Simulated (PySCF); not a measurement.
# C2H8BGe: results and run times by method

C2H8BGe (SMILES [BH3-][GeH2][CH]=C) has 12 atoms, and is taken here with a charge of −1 and with spin multiplicity 1. An NMR calculation at the PBE0/pcSseg-1 level (132 basis functions) needed 6.8 s in PySCF, on 1 thread of an Intel Xeon 6975P-C (Granite Rapids). Every run below took under ten seconds.

Neighbour distances include: Ge–C 1.98 Å, B–Ge 2.08 Å, C–C 1.34 Å, Ge–H 1.58 Å. NMR calculation, computed with PySCF 2.14.0 (with in-house routines). Settings: pcSseg-1 (132 functions); density fitting. PBE0 took 6.8 s on 1 thread of an Intel Xeon 6975P-C (Granite Rapids). Result: mean C shielding 37.2 ppm, mean H shielding 28.05 ppm, HOMO–LUMO gap 6.07 eV.

The geometry is the same as above. Single point, run with PySCF 2.14.0 (with in-house routines). Settings: ma-def2-SVP (130 functions); density fitting; continuum solvent, dichloromethane. ωB97X-D3(BJ) took 3.6 s on 1 thread of an Intel Xeon 6975P-C (Granite Rapids). Result: energy −2182.65380 hartree, HOMO–LUMO gap 9.83 eV.

Times are wall-clock times, each measured once on a host shared with other jobs, which makes it rough. Results belong to these settings; their convergence is not shown here.
